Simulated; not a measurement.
# What PBE and r²SCAN cost for Sn31O63F

The system is a supercell of composition Sn31O63F. A run at the r²SCAN level (95 atoms, 1×1×1 k mesh) finished in 8.6 s, on one NVIDIA H100 GPU and 4 threads of an AMD EPYC 7R13 (Zen 3). Every run below took under ten seconds.

Cell: 95 atoms, edges of 11.626, 11.626 and 13.654 Å, angles of 54°, 54° and 71.9°, 12.71 Å³ per atom. Single points with forces, computed with an electronic-structure code. Settings: a 1×1×1 k mesh; spin-polarised; total moment held. Each run used one NVIDIA H100 GPU and 4 threads of an AMD EPYC 7R13 (Zen 3).

| Method | Basis | Gap (eV) | Largest force (eV/Å) | Net moment (μB) | Wall time | Notes |
| --- | --- | --- | --- | --- | --- | --- |
| PBE | PAW (an earlier set), 420 eV | 0.09 | 0.009 | 1.00 | 3.0 s | started from an earlier run |
| r²SCAN | PAW (an earlier set), 500 eV | none | 1.067 | 1.00 | 8.6 s |  |

No ratio is drawn from the two times, since the runs differ in settings.

Times are wall-clock times, each measured once on a shared host, where other jobs can slow it. Other jobs may have used the GPU too. The times of the program are those of a development build of December 2026. With spin, its times can include a search for a lower state. Gaps lie between the cell's highest filled and lowest empty level on the k mesh. The 1×1×1 mesh is coarse, and a denser one would cost more. The results hold for the settings shown, and need not be converged.
